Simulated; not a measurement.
# What PBE and HSE06 cost for ZrTiO4

The system is a crystal of composition ZrTiO4. A run at the HSE06 level (6 atoms, 4×4×6 k mesh) finished in 3.6 min, on 4 threads of an Arm Neoverse V2. Every run below took under five minutes.

Cell: 6 atoms, space group Cmmm, edges of 4.767, 4.767 and 3.130 Å, angles of 90°, 90° and 90.6°, 11.85 Å³ per atom. Single points, run with an electronic-structure code. Settings: no spin polarisation. Each run used 4 threads of an Arm Neoverse V2.

| Method | Basis | k mesh | Gap (eV) | Pressure (GPa) | Largest force (eV/Å) | Wall time | Notes |
| --- | --- | --- | --- | --- | --- | --- | --- |
| PBE | PAW, 420 eV | 4×4×6 | 2.09 | 0.0 | 0.003 | 0.89 s | also forces and stress |
| r²SCAN | PAW, 500 eV | 6×6×10 | 2.45 | – | – | 4.1 s | started from an earlier run; also analysis of states |
| HSE06 | PAW, 420 eV | 4×4×6 | 3.61 | −6.5 | 0.226 | 3.6 min | also forces, stress, bands on a path, DOS and populations |

No ratio to PBE is drawn for r²SCAN or HSE06, since the runs differ in settings. The gap is 1.52 eV wider with HSE06 than with PBE.

The HSE06 run was launched with `dft run input.yaml --threads 4 --pin off --max-ram 8192MiB --backend cpu --events-out ev --progress --plain --runs-dir out`.

Times are wall-clock times, each measured once on a shared host, where other jobs can slow it. The times of the program are those of a development build of December 2026. Gaps are read on the k mesh, which can miss the band edges. Results belong to these settings; their convergence is not shown here.
